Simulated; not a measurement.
How long does r²SCAN take for CH2AlGaSi?

CH2AlGaSi has 6 atoms, and is taken here as neutral and with spin multiplicity 1. A run at the r²SCAN-D4/def2-SVP level (92 basis functions) finished in 1.9 s, on 2 threads of an Arm Neoverse V1. Every run below took under ten seconds.

Neighbour distances include: Ga–C 2.13 Å, Al–Si 2.50 Å, Si–C 1.89 Å, Al–C 2.04 Å. Single points, computed with an electronic-structure code. Each run used 2 threads of an Arm Neoverse V1.

Method     Basis                    Energy (hartree)  Wall time  Notes
r²SCAN-D4  def2-SVP (92 functions)  −2495.45712       1.9 s      no search from other starts
HF         STO-3G (43 functions)    −2463.85131       1.1 s

No ratio is drawn from the two times, since the runs differ in settings.

The r²SCAN-D4/def2-SVP run was launched with:
    dft run input.yaml --threads 2 --pin off --max-ram 4350MiB --events-out events.jsonl --progress --plain --runs-dir runs

Each time is the wall time of a single run on a host shared with other jobs, which makes it rough. The times of the program are those of a development build of December 2026. Unless noted, its times include a search for a lower state from other starts. The results hold for the settings shown, and need not be converged.
